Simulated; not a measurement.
# What PBEsol and r²SCAN cost for K2SnBr6

The system is a crystal of composition K2SnBr6. A relaxation of cell and atoms at the r²SCAN+rVV10 level (9 atoms, 6×6×6 k mesh) needed 2.4 min, on 4 threads of an Arm Neoverse V1. Every run below took under five minutes.

Starting cell: 9 atoms, space group P-3m1, edges of 7.385, 7.385 and 6.540 Å, angles of 90°, 90° and 120°, 34.32 Å³ per atom. Relaxation of cell and atoms, computed with an electronic-structure code. Further output: fields on a grid. Settings: plane waves to 500 eV with PAW; a 6×6×6 k mesh; no spin polarisation. r²SCAN+rVV10 took 2.4 min on 4 threads of an Arm Neoverse V1. Result: relaxed volume 32.54 Å³/atom, gap 1.60 eV.

Starting cell: 9 atoms, space group P-3m1, edges of 7.557, 7.557 and 6.102 Å, angles of 90°, 90° and 120°, 33.53 Å³ per atom. Relaxation of cell and atoms, run with an electronic-structure code. Further output: fields on a grid. Settings: plane waves to 420 eV with PAW; a 6×6×4 k mesh; no spin polarisation. PBEsol took 64 s on 4 threads of an Arm Neoverse V1. Result: relaxed volume 34.45 Å³/atom, gap 1.30 eV.

The r²SCAN+rVV10 run was launched with `dft run input.yaml --threads 4 --pin off --max-ram 4608MiB --backend cpu --events-out ev --progress --plain --runs-dir out`.

Each time is the wall time of a single run on a host shared with other jobs, which makes it rough. The times of the program are those of a development build of December 2026. Gaps are read on the k mesh, which can miss the band edges. Results belong to these settings; their convergence is not shown here.
